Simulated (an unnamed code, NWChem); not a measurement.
# What PBE0 cost for C6H2I2OS

C6H2I2OS has 12 atoms, and is taken here with a charge of −1 and with spin multiplicity 2. A run at the PBE0/def2-SVPD level (256 basis functions) needed 8.7 s in the unnamed code, on 8 threads of an Arm Neoverse V2.

Neighbour distances include: C–I 2.08 Å, C–S 1.64 Å, C–O 1.21 Å, C–C 1.35 to 1.49 Å. Single point, computed with the unnamed code. Settings: def2-SVPD (256 functions); unrestricted; no search from other starts; core potential. PBE0 took 8.7 s on 8 threads of an Arm Neoverse V2. Result: energy −1297.93341 hartree.

Another geometry was used too. Neighbour distances include: C–I 2.09 Å, C–S 1.66 Å, C–O 1.21 Å, C–C 1.35 to 1.47 Å. Single point, computed with NWChem 7.3.0. Settings: LANL2DZ (91 functions); unrestricted; core potential; MP2 (7 frozen orbitals). Result: energy −336.05066 hartree, correlation energy −0.69090 hartree.

⟨S²⟩ of the unrestricted determinant reaches 0.96, against 0.75 for a pure spin state.

The PBE0/def2-SVPD run was launched with `dft run input.yaml --threads 8 --pin off --max-ram 13920MiB --events-out events.jsonl --progress --plain --runs-dir runs`.

Times are wall-clock times, each measured once on a shared host, where other jobs can slow it. The times of the unnamed code are those of a development build of December 2026. The results hold for the settings shown, and need not be converged.
